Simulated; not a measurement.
# GeP2H at 12 levels of theory: results, times and hardware

GeP2H has 4 atoms, and is taken here as neutral and with spin multiplicity 2. A run at the CCSDT(Q)/cc-pVDZ level (68 basis functions) took 2.5 min, on 1 thread of an Arm Neoverse V1. Every run below took under five minutes.

Neighbour distances: Ge–P 2.39 Å, P–P 1.99 Å, Ge–H 1.61 Å. Single points, run with an electronic-structure code. Settings: cc-pVDZ (68 functions). Hardware for each run: 1 thread of an Arm Neoverse V1.

| Method | Energy (hartree) | Correlation energy (hartree) | Wall time | Notes |
| --- | --- | --- | --- | --- |
| LDA | −2754.53294 | – | 8.0 s | unrestricted |
| PBE | −2759.59373 | – | 16 s | unrestricted |
| r²SCAN | −2760.15145 | – | 40 s | unrestricted |
| HF | −2757.34685 | – | 15 s | unrestricted |
| B3LYP | −2760.29936 | – | 12 s | unrestricted |
| PBE0 | −2759.69767 | – | 7.0 s | unrestricted |
| ωB97M-V | −2760.06213 | – | 31 s | unrestricted |
| B2PLYP | −2759.53598 | – | 9.0 s | 24 frozen orbitals; unrestricted |
| RPA@PBE | −2757.81785 | −0.51824 | 26 s | 24 frozen orbitals; unrestricted |
| CCSD(T) | −2757.68272 | −0.34774 | 50 s | 24 frozen orbitals; restricted open-shell |
| BCCD(T) | −2757.68278 | −0.33592 | 88 s | 24 frozen orbitals; unrestricted |
| CCSDT(Q) | −2757.68580 | −0.35081 | 2.5 min | 24 frozen orbitals; restricted open-shell |

No ratio to PBE is drawn for the higher levels, because of different settings or searches for a lower state. ⟨S²⟩ of the unrestricted determinant reaches 1.31, against 0.75 for a pure spin state. CCSDT(Q) lies 3.08 millihartree below CCSD(T). The T1 diagnostic reaches 0.097, so coupled cluster is less dependable here than usual.

The CCSDT(Q) run was launched with `dft run in.yaml --threads 1 --pin off --events-out ev --progress --plain --max-ram 2393MiB`.

Each time is the wall time of a single run on a shared host, where other jobs can slow it. The times of the program are those of a development build of December 2026. Unless noted, its times include a search for a lower state from other starts. The results hold for the settings shown, and need not be converged.
